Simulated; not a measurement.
# The cost of calculations on Ca3Cd5F16

The system is a periodic cell of composition Ca3Cd5F16. A run at the HSE06 level (96 atoms, 1×1×1 k mesh) needed 47 s, on one NVIDIA GB300 GPU and 8 threads of an Arm Neoverse V2. Every run below took under a minute.

Cell: 96 atoms, space group P1, edges of 10.798 Å, angles of 90°, 13.11 Å³ per atom. Single point with forces, populations and analysis of states, computed with an electronic-structure code. Settings: plane waves to 420 eV with PAW; a 1×1×1 k mesh; no spin polarisation. HSE06 took 47 s on one NVIDIA GB300 GPU and 8 threads of an Arm Neoverse V2. Result: gap 6.08 eV, largest force 0.030 eV/Å.

Starting cell: 96 atoms, space group P1, edges of 10.796 Å, angles of 90°, 13.11 Å³ per atom. Relaxation of the atoms and part of the cell, run with an electronic-structure code. Further output: populations. Settings: plane waves to 420 eV with PAW; a 1×1×1 shifted k mesh; no spin polarisation; symmetry off. PBEsol took 7.7 s on one NVIDIA GB300 GPU and 8 threads of an Arm Neoverse V2. Result: relaxed volume 13.11 Å³/atom, gap 4.33 eV.

The HSE06 run was launched with `dft run in.yaml --threads 8 --pin off --max-ram 118750MiB --runs-dir r --events-out ev --progress --plain --backend cuda --devices 0,`.

Times are wall-clock times, each measured once on a host shared with other jobs, which makes it rough. Other jobs may have used the GPU too. The program was a development build of December 2026, and later builds may differ in speed. Gaps are read on the k mesh, which can miss the band edges. Results belong to these settings; their convergence is not shown here.
